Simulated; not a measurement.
# RePt5: results and run times by method

RePt5 has 6 atoms, and is taken here with a charge of +1 and with spin multiplicity 1. A run at the MP2/def2-TZVP level (240 basis functions) needed 67 s, on 4 threads of an Arm Neoverse V2, building on an earlier run.

Neighbour distances: Pt–Pt 2.47 to 2.60 Å, Re–Pt 2.23 to 3.29 Å. Single points, computed with an electronic-structure code. Settings: def2-TZVP (240 functions); no search from other starts; core potential; started from an earlier run. Each run used 4 threads of an Arm Neoverse V2.

| Method | Energy (hartree) | Correlation energy (hartree) | HOMO–LUMO gap (eV) | Wall time | Notes |
| --- | --- | --- | --- | --- | --- |
| PBE-D4 | −675.17920 | – | – | 14 s | also forces |
| revPBE-D4 | −675.42096 | – | – | 12 s |  |
| r²SCAN-D4 | −675.14609 | – | – | 24 s |  |
| PBE0-D4 | −674.72734 | – | 1.15 | 25 s |  |
| r²SCAN0-D4 | −674.65645 | – | 1.23 | 35 s |  |
| PBE-QIDH | −673.68129 | – | – | 34 s | no frozen orbitals |
| MP2 | −672.07936 | −2.89472 | – | 67 s | no frozen orbitals |

No ratio to PBE-D4 is drawn for the higher levels, since the runs differ in settings.

The MP2 run was launched with `dft run in.yaml --threads 4 --pin off --events-out ev --progress --plain --max-ram 4787MiB`.

Times are wall-clock times, each measured once on a shared host, where other jobs can slow it. The program was a development build of December 2026, and later builds may differ in speed. Results belong to these settings; their convergence is not shown here.
